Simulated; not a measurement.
# Pt2Ni: results and run times by method

Pt2Ni has 3 atoms, and is taken here as neutral and with spin multiplicity 1. A run at the CCSD(T)/def2-TZVP level (125 basis functions) finished in 1.8 min, on 2 threads of an Intel Xeon Platinum 8259CL (Cascade Lake), building on an earlier run.

Neighbour distances: Pt–Pt 2.47 Å, Pt–Ni 2.31 Å. Single points, computed with an electronic-structure code. Settings: def2-TZVP (125 functions); no search from other starts; core potential; started from an earlier run. Hardware for each run: 2 threads of an Intel Xeon Platinum 8259CL (Cascade Lake).

| Method | Energy (hartree) | Correlation energy (hartree) | HOMO–LUMO gap (eV) | Wall time | Notes |
| --- | --- | --- | --- | --- | --- |
| PBE-D4 | −1746.88587 | – | – | 2.5 s |  |
| r²SCAN-D4 | −1747.09229 | – | 0.12 | 6.0 s |  |
| HF | −1743.53386 | – | 7.40 | 3.6 s |  |
| BHLYP-D4 | −1746.59236 | – | 4.79 | 12 s |  |
| CAM-B3LYP-D4 | −1746.95538 | – | 4.83 | 8.0 s |  |
| ωB97M-V | −1746.68978 | – | 6.85 | 38 s |  |
| B2PLYP | −1746.41324 | – | – | 8.5 s | 5 frozen orbitals |
| CCSD(T) | −1745.05636 | −1.52249 | – | 1.8 min | 5 frozen orbitals |

No ratio to PBE-D4 is drawn for the higher levels, because of a start from an earlier run. The T1 diagnostic reaches 0.084, so coupled cluster is less dependable here than usual.

The CCSD(T) run was launched with `dft run in.yaml --threads 2 --pin off --events-out ev --progress --plain --max-ram 4352MiB`.

Times are wall-clock times, each measured once on a host shared with other jobs, which makes it rough. The program was a development build of December 2026, and later builds may differ in speed. The results hold for the settings shown, and need not be converged.
